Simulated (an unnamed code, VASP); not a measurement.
# What r²SCAN cost for Ti3V

The system is a crystal of composition Ti3V. A relaxation of cell and atoms at the r²SCAN level (4 atoms, 12×12×12 k mesh) needed 71 s in the unnamed code, on 1 thread of an Intel Xeon at 2.7 GHz.

Starting cell: 4 atoms, space group Pm-3m, edges of 4.024 Å, angles of 90°, 16.29 Å³ per atom. Relaxation of cell and atoms, computed with the unnamed code. Settings: plane waves to 500 eV with PAW; a 12×12×12 k mesh; no spin polarisation. r²SCAN took 71 s on 1 thread of an Intel Xeon at 2.7 GHz. Result: relaxed volume 16.34 Å³/atom, no gap.

Another cell: 4 atoms, space group Pm-3m, edges of 4.055 Å, angles of 90°, 16.67 Å³ per atom. Single point with populations, run with VASP 6.6.1. Settings: plane waves to 500 eV with PAW (Ti_sv, V_sv); a 5×5×5 k mesh; spin-polarised; PBE. Result: no gap, pressure −1.7 GPa.

The r²SCAN run was launched with `dft run input.yaml --threads 1 --pin off --max-ram 2560MiB --backend cpu --events-out ev --progress --plain --runs-dir out`.

Each time is the wall time of a single run on a shared host, where other jobs can slow it. The times of the unnamed code are those of a development build of December 2026. The results hold for the settings shown, and need not be converged.
